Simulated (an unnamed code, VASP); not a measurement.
# How long does r²SCAN take for Rb2PtTe3?

The system is a crystal of composition Rb2PtTe3. A relaxation of cell and atoms at the r²SCAN+rVV10 level (6 atoms, 6×6×2 k mesh) took 1.9 h in VASP, with 1 MPI rank on an AMD EPYC (Zen 5).

Starting cell: 6 atoms, space group P-6m2, edges of 4.853, 4.853 and 10.338 Å, angles of 90°, 90° and 120°, 35.15 Å³ per atom. Relaxation of cell and atoms, computed with VASP 6.6.1. Settings: plane waves to 550 eV with PAW (Pt, Rb_sv, Te); a 6×6×2 k mesh; no spin polarisation. r²SCAN+rVV10 took 1.9 h with 1 MPI rank on an AMD EPYC (Zen 5). Result: relaxed volume 35.27 Å³/atom, no gap.

The time of r²SCAN+rVV10 includes a first relaxation with PBE, which took 31 min.

Starting cell: 6 atoms, space group P-6m2, edges of 5.089, 5.089 and 10.689 Å, angles of 90°, 90° and 120°, 39.96 Å³ per atom. Relaxation of cell and atoms, run with the unnamed code. Settings: plane waves to 420 eV with PAW; a 6×6×2 k mesh; no spin polarisation; PBEsol. Result: relaxed volume 35.15 Å³/atom, no gap.

Each step of the r²SCAN+rVV10 run was launched with `mpirun -np 1 vasp_std > vasp.out`.

Times are wall-clock times, each measured once on a shared host, where other jobs can slow it. The unnamed code was a development build of December 2026. Results belong to these settings; their convergence is not shown here.
